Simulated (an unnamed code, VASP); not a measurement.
# Timings for HfO2: PBE, G₀W₀@PBE and more

The system is a crystal of composition HfO2. A run at the G₀W₀@PBE level (6 atoms, 4×4×4 k mesh) needed 26 s in the unnamed code, on one NVIDIA H100 GPU and 2 threads of an AMD EPYC 7R13 (Zen 3).

Cell: 6 atoms, space group P4_2/nmc, edges of 3.558, 3.558 and 5.172 Å, angles of 90°, 10.91 Å³ per atom. Single points, run with the unnamed code. Settings: no spin polarisation.

| Method | Basis | k mesh | Gap (eV) | Pressure (GPa) | Largest force (eV/Å) | Wall time | Hardware | Notes |
| --- | --- | --- | --- | --- | --- | --- | --- | --- |
| PBE | PAW, 420 eV | 4×4×4 | 4.77 | 10.0 | 0.140 | 3.1 s | 1 thread, Intel Xeon at 2.7 GHz | also forces and stress |
| r²SCAN | PAW (an earlier set), 500 eV | 6×6×4 | 5.31 | 4.2 | 0.062 | 5.3 s | 4 threads, Arm Neoverse V1 | also forces and stress |
| HSE06 | PAW, 420 eV | 6×6×4 | 6.42 | 4.0 | 0.110 | 59 s | 1 × NVIDIA H100 + 2 threads, AMD EPYC 7R13 (Zen 3) | also forces, stress and bands on a path |
| PBE0 | PAW, 420 eV | 6×6×4 | 7.18 | 4.1 | 0.114 | 72 s | 1 × NVIDIA H100 + 2 threads, AMD EPYC 7R13 (Zen 3) | also forces, stress and bands on a path |
| G₀W₀@HSE06 | PAW, 420 eV | 4×4×4 | 6.84 | – | – | 60 s | 1 × NVIDIA H100 + 2 threads, AMD EPYC 7R13 (Zen 3) | 148 empty bands; screening to 100 eV; contour deformation |
| G₀W₀@PBE | PAW, 420 eV | 4×4×4 | 6.27 | – | – | 26 s | 1 × NVIDIA H100 + 2 threads, AMD EPYC 7R13 (Zen 3) | 329 empty bands; screening to 170 eV; contour deformation |

No ratio to PBE is drawn for the higher levels, since the runs differ in hardware and settings. The 6.84 eV of G₀W₀@HSE06 is a quasiparticle gap; its starting point has 6.42 eV. A busy host probably lengthened the run of G₀W₀@HSE06.

The starting cell is the same as above. Relaxations of cell and atoms, computed with VASP 6.6.1. Settings: plane waves to 600 eV with PAW (Hf_pv, O); no spin polarisation.

| Method | k mesh | Relaxed volume (Å³/atom) | Gap (eV) | Hardware |
| --- | --- | --- | --- | --- |
| PBE-D4 | 8×8×5 | 11.03 | 4.71 | 1 MPI rank, Intel Xeon Platinum 8259CL (Cascade Lake) |
| r²SCAN | 6×6×6 | 10.92 | 5.30 | 1 × NVIDIA H100 + 1 MPI rank, AMD EPYC 7R13 (Zen 3) |
| r²SCAN | 8×8×4 | 10.92 | 5.30 | 2 MPI ranks, Intel Xeon 6975P-C (Granite Rapids) |

The r²SCAN (VASP, CPU) run was launched with `mpirun -np 2 vasp_std > vasp.out`.

Each time is the wall time of a single run on a host shared with other jobs, which makes it rough. Other jobs may have used the GPU too. The times of the unnamed code are those of a development build of December 2026. Gaps are read on the k mesh, which can miss the band edges. The results hold for the settings shown, and need not be converged.
